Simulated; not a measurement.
# The cost of calculations on C2H6ClSi

C2H6ClSi (SMILES CC1[SiH2][Cl+]1) has 10 atoms, and is taken here with a charge of +1 and with spin multiplicity 1. A run at the r²SCAN-D4/def2-SVP level (94 basis functions) finished in 2.0 s, on 2 threads of an Arm Neoverse V1. Every run below took under ten seconds.

Neighbour distances include: Si–Cl 2.27 Å, C–Cl 1.87 Å, Si–C 1.89 Å, C–C 1.50 Å. Single points, run with an electronic-structure code. Each one ran with 2 threads of an Arm Neoverse V1.

| Method | Basis | Energy (hartree) | Wall time | Notes |
| --- | --- | --- | --- | --- |
| r²SCAN-D4 | def2-SVP (94 functions) | −828.80914 | 2.0 s | no search from other starts |
| HF | STO-3G (34 functions) | −818.27738 | 0.16 s |  |

No ratio is drawn from the two times, since the runs differ in settings.

The r²SCAN-D4/def2-SVP run was launched with `dft run input.yaml --threads 2 --pin off --max-ram 4350MiB --events-out events.jsonl --progress --plain --runs-dir runs`.

Times are wall-clock times, each measured once on a shared host, where other jobs can slow it. The times of the program are those of a development build of December 2026. Unless noted, its times include a search for a lower state from other starts. Results belong to these settings; their convergence is not shown here.
